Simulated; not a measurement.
What HF and r²SCAN cost for C5H6GeN2

C5H6GeN2 (SMILES C#Cc1c[c]([GeH3])[nH]n1) has 14 atoms, and is taken here as neutral and with spin multiplicity 1. A run at the r²SCAN-D4/def2-SVP level (160 basis functions) took 4.8 s, on 2 threads of an Arm Neoverse V2.

Neighbour distances include: Ge–C 1.93 Å, N–N 1.32 Å, C–N 1.33 to 1.36 Å, C–C 1.20 to 1.41 Å. Single points, computed with an electronic-structure code. Each one ran with 2 threads of an Arm Neoverse V2.

Method     Basis                     Energy (hartree)  HOMO–LUMO gap (eV)  Wall time  Notes
r²SCAN-D4  def2-SVP (160 functions)  −2379.88618       4.94                4.8 s      no search from other starts
HF         STO-3G (59 functions)     −2349.65622       –                   0.48 s

No ratio is drawn from the two times, since the runs differ in settings.

The r²SCAN-D4/def2-SVP run was launched with:
    dft run input.yaml --threads 2 --pin off --max-ram 5220MiB --events-out events.jsonl --progress --plain --runs-dir runs

Times are wall-clock times, each measured once on a shared host, where other jobs can slow it. The program was a development build of December 2026, and later builds may differ in speed. Unless noted, its times include a search for a lower state from other starts. The results hold for the settings shown, and need not be converged.
